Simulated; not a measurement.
# The cost of calculations on Si2HO2ClF

Si2HO2ClF (SMILES F[SiH]Cl.[O][Si][O]) has 7 atoms, and is taken here as neutral and with spin multiplicity 2. A run at the r²SCAN-D4/def2-SVP level (101 basis functions) took 2.5 s, on 2 threads of an Intel Xeon Platinum 8488C (Sapphire Rapids).

Neighbour distances: Si–Cl 2.01 Å, Si–F 1.63 Å, Si–O 1.49 Å, Si–H 1.44 Å. No bond of normal length joins SiHClF and SiO2, which come within 3.01 Å. Single points, run with an electronic-structure code. Settings: unrestricted. Each run used 2 threads of an Intel Xeon Platinum 8488C (Sapphire Rapids).

| Method | Basis | Energy (hartree) | Wall time | Notes |
| --- | --- | --- | --- | --- |
| r²SCAN-D4 | def2-SVP (101 functions) | −1289.40547 | 2.5 s | no search from other starts |
| HF | STO-3G (43 functions) | −1271.95808 | 0.78 s |  |

No cost ratio is given, since the runs differ in settings.

The r²SCAN-D4/def2-SVP run was launched with `dft run input.yaml --threads 2 --pin off --max-ram 4350MiB --events-out events.jsonl --progress --plain --runs-dir runs`.

Each time is the wall time of a single run on a host shared with other jobs, which makes it rough. The program was a development build of December 2026, and later builds may differ in speed. Unless noted, its times include a search for a lower state from other starts. The results hold for the settings shown, and need not be converged.
